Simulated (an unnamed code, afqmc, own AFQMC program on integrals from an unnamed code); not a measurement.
Timings for BSiH: PBE, CCSD(T) and more

BSiH has 3 atoms, and is taken here as neutral and with spin multiplicity 3, which need not be its ground state. A run at the CCSD(T)/def2-QZVPP level (157 basis functions) finished in 9.5 s in the unnamed code, on 4 threads of an Arm Neoverse V1.

Neighbour distances: B–Si 1.90 Å, B–H 1.19 Å. Single points, computed with the unnamed code.

Method    Basis                       Energy (hartree)  Correlation energy (hartree)  Wall time  Hardware                                           Notes
PBE       6-31G (24 functions)        −314.57842        –                             0.75 s     1 thread, Arm Neoverse V2                          unrestricted
r²SCAN    6-31G (24 functions)        −314.72160        –                             1.2 s      1 thread, Arm Neoverse V2                          unrestricted
HF        6-31G (24 functions)        −314.03969        –                             0.15 s     1 thread, Arm Neoverse V2                          unrestricted
B3LYP     6-31G (24 functions)        −314.79204        –                             0.56 s     1 thread, Arm Neoverse V2                          unrestricted
PBE0      6-31G (24 functions)        −314.60825        –                             0.54 s     1 thread, Arm Neoverse V2                          unrestricted
ωB97M-V   6-31G (24 functions)        −314.73210        –                             2.5 s      1 thread, Arm Neoverse V2                          unrestricted
PBE-QIDH  6-31G (24 functions)        −314.47201        –                             0.54 s     1 thread, Arm Neoverse V2                          6 frozen orbitals; unrestricted
MP2       cc-pVDZ (37 functions)      −314.21765        −0.12799                      0.51 s     1 thread, Arm Neoverse V2                          6 frozen orbitals; unrestricted
RPA@PBE   6-31G (24 functions)        −314.20107        −0.17217                      1.0 s      1 thread, Arm Neoverse V2                          6 frozen orbitals; unrestricted
CCSD(T)   6-31G (24 functions)        −314.13961        −0.09992                      0.39 s     1 thread, Arm Neoverse V2                          6 frozen orbitals; unrestricted
CCSD(T)   def2-TZVPP (87 functions)   −314.29662        −0.19644                      11 s       1 × NVIDIA H100 + 1 thread, AMD EPYC 7R13 (Zen 3)  6 frozen orbitals; unrestricted
CCSD(T)   def2-QZVPP (157 functions)  −314.31427        −0.20508                      9.5 s      4 threads, Arm Neoverse V1                         6 frozen orbitals; unrestricted
CCSDT     6-31G (24 functions)        −314.69225        −0.10340                      1.0 s      1 thread, Arm Neoverse V2                          6 frozen orbitals; restricted open-shell; scalar-relativistic
CCSDT(Q)  6-31G (24 functions)        −314.14076        −0.10107                      1.8 s      1 thread, Arm Neoverse V2                          6 frozen orbitals; unrestricted
CCSDTQ    6-31G (24 functions)        −314.14080        −0.10112                      15 s       1 thread, Arm Neoverse V2                          6 frozen orbitals; unrestricted
full CI   6-31G (24 functions)        −314.14082        –                             10 s       1 thread, Arm Neoverse V2                          6 frozen orbitals; restricted open-shell

No ratio to PBE/6-31G is drawn for the higher levels, because of different hardware or settings or searches for a lower state. CCSDTQ/6-31G lies 1.19 millihartree below CCSD(T)/6-31G.

The geometry is the same as above. Single point, run with afqmc (an in-house AFQMC program). Settings: cc-pVDZ (37 functions); unrestricted; 8 correlated electrons; integrals made beforehand. AFQMC/CISD (phaseless, with the CISD trial state; statistical error 0.13 millihartree) result: energy −314.25670 hartree.

The CCSD(T)/def2-QZVPP run was launched with:
    dft run in.yaml --threads 4 --pin off --events-out ev --progress --plain --max-ram 9574MiB

Each time is the wall time of a single run on a host shared with other jobs, which makes it rough. Other jobs may have used the GPU too. The times of the unnamed code are those of a development build of December 2026. Unless noted, its times include a search for a lower state from other starts. Results belong to these settings; their convergence is not shown here.
